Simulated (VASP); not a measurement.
# The cost of calculations on WSi

The system is a crystal of composition WSi. A run at the HSE06 level (2 atoms, 6×6×6 k mesh) needed 19 min in VASP, with 4 MPI ranks on an Intel Xeon Platinum 8375C (Ice Lake).

Cell: 2 atoms, space group F-43m, edges of 3.908 Å, angles of 60°, 21.10 Å³ per atom. Single points with populations, computed with VASP 6.6.1. Settings: spin-polarised.
- PBEsol (plane waves to 520 eV with PAW (Si, W_sv); 14×14×14 mesh): 2.2 min with 1 MPI rank on an Intel Xeon 6975P-C (Granite Rapids); no gap, pressure 0.1 GPa
- r²SCAN (plane waves to 520 eV with PAW (Si, W_sv); 14×14×14 mesh; also fields on a grid): 7.1 min with 1 MPI rank on an Intel Xeon 6975P-C (Granite Rapids); no gap, pressure 1.9 GPa
- HSE06 (plane waves to 400 eV with PAW (Si, W_sv); 6×6×6 mesh; also fields on a grid): 19 min with 4 MPI ranks on an Intel Xeon Platinum 8375C (Ice Lake); no gap, pressure 0.1 GPa

No ratio to PBEsol is drawn for r²SCAN or HSE06, since the runs differ in hardware or settings. The times of r²SCAN and HSE06 include a first step with PBE, which took 2.3 min and 9.9 s. A busy host probably lengthened the run of r²SCAN.

Each step of the HSE06 run was launched with `mpirun -np 4 vasp_std > vasp.out`.

Times are wall-clock times, each measured once on a host shared with other jobs, which makes it rough. The results hold for the settings shown, and need not be converged.
